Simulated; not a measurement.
The cost of calculations on CH5BrSi2

CH5BrSi2 (SMILES C[Si][SiH2]Br) has 9 atoms, and is taken here as neutral and with spin multiplicity 1. A run at the r²SCAN-D4/def2-SVP level (107 basis functions) finished in 12 s, on 2 threads of an AMD EPYC (Zen 3). Every run below took under a minute.

Neighbour distances include: Si–Br 2.28 Å, Si–Si 2.31 Å, Si–C 1.93 Å, Si–H 1.47 Å. Single points, computed with an electronic-structure code. Hardware for each run: 2 threads of an AMD EPYC (Zen 3).

Method     Basis                     Energy (hartree)  Wall time  Notes
r²SCAN-D4  def2-SVP (107 functions)  −3193.61656       12 s       no search from other starts
HF         STO-3G (46 functions)     −3156.18684       2.1 s

No ratio is drawn from the two times, since the runs differ in settings. A busy host probably lengthened the run of HF/STO-3G.

The r²SCAN-D4/def2-SVP run was launched with:
    dft run input.yaml --threads 2 --pin off --max-ram 4350MiB --events-out events.jsonl --progress --plain --runs-dir runs

Each time is the wall time of a single run on a shared host, where other jobs can slow it. The program was a development build of December 2026, and later builds may differ in speed. Unless noted, its times include a search for a lower state from other starts. The results hold for the settings shown, and need not be converged.
